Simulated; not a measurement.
# How long does CCSD(T) take for GaSiH3O4F2?

GaSiH3O4F2 (SMILES [OH][Ga]([OH])[O][Si](O)(F)F) has 11 atoms, and is taken here as neutral and with spin multiplicity 1. A run at the CCSD(T)/def2-SVP level (149 basis functions) needed 90 s, on 2 threads of an Arm Neoverse V2. Every run below took under five minutes.

Neighbour distances: Ga–O 1.76 to 1.79 Å, Si–F 1.60 to 1.62 Å, Si–O 1.62 to 1.63 Å, O–H 0.96 to 0.97 Å. Single points, computed with an electronic-structure code. Hardware for each run: 2 threads of an Arm Neoverse V2.
- PBE0 (def2-SVPD, 224 functions; also forces): 15 s; energy −2715.50055 hartree, HOMO–LUMO gap 7.86 eV, dipole 2.07 D
- MP2 (def2-TZVPP, 318 functions; 20 frozen orbitals): 16 s; energy −2714.65956 hartree, correlation energy −1.78594 hartree
- CCSD(T) (def2-SVP, 149 functions; 20 frozen orbitals): 90 s; energy −2713.30126 hartree, correlation energy −1.44644 hartree

No ratio to PBE0/def2-SVPD is drawn for MP2/def2-TZVPP or CCSD(T)/def2-SVP, since the runs differ in settings.

Another geometry was used too. Neighbour distances: Ga–O 1.72 to 1.79 Å, Si–F 1.58 to 1.60 Å, Si–O 1.59 to 1.60 Å, O–H 0.95 to 0.96 Å. Single point, computed with an electronic-structure code. Settings: def2-SVP (149 functions); no search from other starts. r²SCAN-D4 took 3.9 s on 2 threads of an Arm Neoverse V2. Result: energy −2716.06693 hartree, HOMO–LUMO gap 6.28 eV.

The CCSD(T)/def2-SVP run was launched with `dft run input.yaml --threads 2 --pin off --max-ram 6090MiB --events-out events.jsonl --progress --plain --runs-dir runs`.

Each time is the wall time of a single run on a shared host, where other jobs can slow it. The program was a development build of December 2026, and later builds may differ in speed. Unless noted, its times include a search for a lower state from other starts. The results hold for the settings shown, and need not be converged.
